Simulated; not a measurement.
# C2H8B2O: results and run times by method

C2H8B2O (SMILES CBOBC) has 13 atoms, and is taken here as neutral and with spin multiplicity 1. A run at the CCSD(T)/def2-SVP level (110 basis functions) finished in 14 s, on 2 threads of an Intel Xeon at 2.5 GHz (Skylake/Cascade Lake). Every run below took under a minute.

Neighbour distances: B–O 1.34 Å, B–C 1.57 Å, C–H 1.10 Å, B–H 1.20 Å. Single points, computed with an electronic-structure code. Each run used 2 threads of an Intel Xeon at 2.5 GHz (Skylake/Cascade Lake).
- PBE0 (def2-TZVPD, 260 functions; also forces): 17 s; energy −205.86206 hartree, HOMO–LUMO gap 8.28 eV, dipole 0.56 D
- MP2 (def2-TZVPP, 267 functions; 5 frozen orbitals): 11 s; energy −205.59291 hartree, correlation energy −0.78617 hartree
- CCSD(T) (def2-SVP, 110 functions; 5 frozen orbitals): 14 s; energy −205.29063 hartree, correlation energy −0.71371 hartree

No ratio to PBE0/def2-TZVPD is drawn for MP2/def2-TZVPP or CCSD(T)/def2-SVP, since the runs differ in settings.

Another geometry was used too. Neighbour distances: B–O 1.30 Å, B–C 1.60 Å, C–H 1.09 Å, B–H 1.18 Å. Single point, computed with an electronic-structure code. Settings: def2-SVP (110 functions); no search from other starts. r²SCAN-D4 took 3.6 s on 2 threads of an Intel Xeon at 2.5 GHz (Skylake/Cascade Lake). Result: energy −205.75596 hartree.

The CCSD(T)/def2-SVP run was launched with `dft run input.yaml --threads 2 --pin off --max-ram 4350MiB --events-out events.jsonl --progress --plain --runs-dir runs`.

Each time is the wall time of a single run on a shared host, where other jobs can slow it. The program was a development build of December 2026, and later builds may differ in speed. Unless noted, its times include a search for a lower state from other starts. The results hold for the settings shown, and need not be converged.
